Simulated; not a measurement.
# B2N2H6Cl2 at 3 levels of theory: results, times and hardware

B2N2H6Cl2 (SMILES [NH3+][BH-](Cl)[NH+]=[BH-]Cl) has 12 atoms, and is taken here as neutral and with spin multiplicity 1. A run at the CCSD(T)/def2-SVP level (122 basis functions) took 11 s, on 2 threads of an Intel Xeon Platinum 8488C (Sapphire Rapids).

Neighbour distances: B–Cl 1.81 to 1.86 Å, B–N 1.38 to 1.62 Å, N–H 1.02 to 1.03 Å, B–H 1.20 to 1.22 Å. Single points, run with an electronic-structure code. Hardware for each run: 2 threads of an Intel Xeon Platinum 8488C (Sapphire Rapids).

| Method | Basis | Energy (hartree) | Correlation energy (hartree) | Wall time | Notes |
| --- | --- | --- | --- | --- | --- |
| MP2 | def2-TZVPP (292 functions) | −1082.06762 | −1.03403 | 7.8 s | 14 frozen orbitals |
| CCSD(T) | def2-SVP (122 functions) | −1081.42228 | −0.88143 | 11 s | 14 frozen orbitals |

No ratio is drawn from the two times, since the runs differ in settings.

Another geometry was used too. Neighbour distances: B–Cl 1.73 to 1.83 Å, B–N 1.38 to 1.68 Å, N–H 1.01 to 1.02 Å, B–H 1.17 to 1.18 Å. Single point, computed with an electronic-structure code. Settings: def2-SVP (122 functions); no search from other starts. r²SCAN-D4 took 1.5 s on 2 threads of an Intel Xeon Platinum 8488C (Sapphire Rapids). Result: energy −1082.83643 hartree, HOMO–LUMO gap 6.52 eV.

The CCSD(T)/def2-SVP run was launched with `dft run input.yaml --threads 2 --pin off --max-ram 5220MiB --events-out events.jsonl --progress --plain --runs-dir runs`.

Each time is the wall time of a single run on a shared host, where other jobs can slow it. The times of the program are those of a development build of December 2026. Unless noted, its times include a search for a lower state from other starts. The results hold for the settings shown, and need not be converged.
